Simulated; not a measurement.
The cost of calculations on Hf15BSi16O63

The system is a supercell of composition Hf15BSi16O63 with a charge of −1 per cell. A run at the HSE06 level (95 atoms, 1×1×1 k mesh) finished in 15 s, on one NVIDIA H100 GPU and 4 threads of an AMD EPYC 7R13 (Zen 3), building on an earlier run. Every run below took under a minute.

Cell: 95 atoms, edges of 11.159 Å, angles of 106.9°, 106.9° and 114.8°, 11.19 Å³ per atom. Single points with forces, computed with an electronic-structure code. Settings: no spin polarisation. Hardware for each run: one NVIDIA H100 GPU and 4 threads of an AMD EPYC 7R13 (Zen 3).

Method  Basis                         k mesh         Gap (eV)  Largest force (eV/Å)  Wall time  Notes
PBE     PAW (an earlier set), 420 eV  2×2×2 shifted  2.98      0.053                 13 s       started from an earlier run; also populations and analysis of states
r²SCAN  PAW (an earlier set), 500 eV  1×1×1          3.35      0.509                 3.8 s
HSE06   PAW (an earlier set), 420 eV  1×1×1          4.20      0.682                 15 s       started from an earlier run; also populations and analysis of states

No ratio to PBE is drawn for r²SCAN or HSE06, since the runs differ in settings.

Each time is the wall time of a single run on a shared host, where other jobs can slow it. Other jobs may have used the GPU too. The times of the program are those of a development build of December 2026. Gaps lie between the cell's highest filled and lowest empty level on the k mesh. The 1×1×1 mesh is coarse, and a denser one would cost more. The results hold for the settings shown, and need not be converged.
